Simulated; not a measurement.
Timings for Ca11TaO12: PBEsol and r²SCAN

The system is a supercell of composition Ca11TaO12 with a charge of +1 per cell. A run at the r²SCAN level (24 atoms, 1×1×1 shifted k mesh) took 28 s, on 4 threads of an AMD EPYC 7R13 (Zen 3). Every run below took under a minute.

Starting cell: 24 atoms, edges of 6.742, 6.742 and 10.114 Å, angles of 60°, 13.55 Å³ per atom. Relaxation of the atoms, run with an electronic-structure code. Further output: populations. Settings: plane waves to 420 eV with PAW; a 1×1×1 shifted k mesh; spin-polarised; symmetry off. PBEsol took 16 s on one NVIDIA H100 GPU and 4 threads of an AMD EPYC 7R13 (Zen 3). Result: gap 0.63 eV.

Cell: 24 atoms, edges of 6.742, 6.742 and 10.114 Å, angles of 60°, 13.55 Å³ per atom. Its atoms' positions may differ from those above. Single point with forces, populations and analysis of states, run with an electronic-structure code. Settings: plane waves to 500 eV with PAW; a 1×1×1 shifted k mesh; spin-polarised; symmetry off. r²SCAN took 28 s on 4 threads of an AMD EPYC 7R13 (Zen 3). Result: gap 0.76 eV, largest force 0.274 eV/Å.

The r²SCAN run was launched with:
    dft run in.yaml --threads 4 --pin off --max-ram 61750MiB --runs-dir r --events-out ev --progress --plain

Each time is the wall time of a single run on a host shared with other jobs, which makes it rough. Other jobs may have used the GPU too. The program was a development build of December 2026, and later builds may differ in speed. With spin, its times can include a search for a lower state. Gaps lie between the cell's highest filled and lowest empty level on the k mesh. The 1×1×1 mesh is coarse, and a denser one would cost more. Some runs may not have reached the lowest state. The results hold for the settings shown, and need not be converged.
